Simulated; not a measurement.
# C3H6S2: results and run times by method

C3H6S2 (SMILES SC1CSC1) has 11 atoms, and is taken here as neutral and with spin multiplicity 1. A run at the CCSD(T)/def2-SVP level (108 basis functions) took 8.7 s, on 2 threads of an AMD EPYC 7R43 (Zen 3).

Neighbour distances: C–S 1.82 to 1.85 Å, C–C 1.54 Å, S–H 1.35 Å, C–H 1.10 Å. Single points, run with an electronic-structure code. Each run used 2 threads of an AMD EPYC 7R43 (Zen 3).
- MP2 (def2-TZVPP, 261 functions; 13 frozen orbitals): 7.5 s; energy −913.05661 hartree, correlation energy −0.86149 hartree
- CCSD(T) (def2-SVP, 108 functions; 13 frozen orbitals): 8.7 s; energy −912.55213 hartree, correlation energy −0.76609 hartree

No cost ratio is given, since the runs differ in settings.

Another geometry was used too. Neighbour distances: C–S 1.83 Å, C–C 1.52 to 1.53 Å, S–H 1.33 Å, C–H 1.09 Å. Single point, computed with an electronic-structure code. Settings: def2-SVP (108 functions); no search from other starts. r²SCAN-D4 took 2.4 s on 2 threads of an AMD EPYC 7R43 (Zen 3). Result: energy −913.82174 hartree, HOMO–LUMO gap 4.95 eV.

The CCSD(T)/def2-SVP run was launched with `dft run input.yaml --threads 2 --pin off --max-ram 5220MiB --events-out events.jsonl --progress --plain --runs-dir runs`.

Times are wall-clock times, each measured once on a shared host, where other jobs can slow it. The program was a development build of December 2026, and later builds may differ in speed. Unless noted, its times include a search for a lower state from other starts. Results belong to these settings; their convergence is not shown here.
